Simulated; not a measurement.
# How long does HSE06 take for MgGa64As64?

The system is a supercell of composition MgGa64As64 with a charge of +2 per cell. A run at the HSE06 level (129 atoms, 1×1×1 shifted k mesh) took 5.9 min, on one NVIDIA GB300 GPU and 8 threads of an Arm Neoverse V2. Every run below took under ten minutes.

Cell: 129 atoms, edges of 16.009 Å, angles of 60°, 22.49 Å³ per atom. Single point with forces, populations and analysis of states, computed with an electronic-structure code. Settings: plane waves to 420 eV with PAW; a 1×1×1 shifted k mesh; no spin polarisation; symmetry off. HSE06 took 5.9 min on one NVIDIA GB300 GPU and 8 threads of an Arm Neoverse V2. Result: largest force 0.152 eV/Å.

At one k point in this cell, the results of HSE06 may be off.

Starting cell: 129 atoms, edges of 16.009 Å, angles of 60°, 22.49 Å³ per atom. Its atoms' positions may differ from those above. Relaxation of the atoms, run with an electronic-structure code. Further output: populations. Settings: plane waves to 420 eV with PAW; a 1×1×1 shifted k mesh; no spin polarisation; symmetry off. PBEsol took 24 s on one NVIDIA GB300 GPU and 8 threads of an Arm Neoverse V2. Result: gap 0.94 eV.

The HSE06 run was launched with `dft run in.yaml --threads 8 --pin off --max-ram 118750MiB --runs-dir r --events-out ev --progress --plain --backend cuda --devices 0,`.

Times are wall-clock times, each measured once on a host shared with other jobs, which makes it rough. Other jobs may have used the GPU too. The times of the program are those of a development build of December 2026. Gaps lie between the cell's highest filled and lowest empty level on the k mesh. The results hold for the settings shown, and need not be converged.
